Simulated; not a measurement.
# Timings for WBr6: PBE and r²SCAN

The system is a crystal of composition WBr6. A relaxation of cell and atoms at the r²SCAN+rVV10 level (7 atoms, 4×4×4 k mesh) needed 62 s, on 4 threads of an Arm Neoverse N1. Every run below took under five minutes.

Starting cell: 7 atoms, space group Pm-3m, edges of 7.408 Å, angles of 90°, 58.07 Å³ per atom. Relaxation of cell and atoms, run with an electronic-structure code. Settings: plane waves to 500 eV with PAW; a 4×4×4 k mesh; no spin polarisation. r²SCAN+rVV10 took 62 s on 4 threads of an Arm Neoverse N1. Result: relaxed volume 58.39 Å³/atom, no gap.

Starting cell: 7 atoms, space group Pm-3m, edges of 6.014 Å, angles of 90°, 31.07 Å³ per atom. Relaxation of cell and atoms, computed with an electronic-structure code. Settings: plane waves to 420 eV with PAW; a 2×2×2 k mesh; no spin polarisation. PBE took 36 s on 1 thread of an Intel Xeon at 2.7 GHz. Result: relaxed volume 66.83 Å³/atom, no gap.

The r²SCAN+rVV10 run was launched with `dft run input.yaml --threads 4 --pin off --max-ram 4608MiB --backend cpu --events-out ev --progress --plain --runs-dir out`.

Each time is the wall time of a single run on a host shared with other jobs, which makes it rough. The times of the program are those of a development build of December 2026. The 2×2×2 mesh is coarse, and a denser one would cost more. The results hold for the settings shown, and need not be converged.
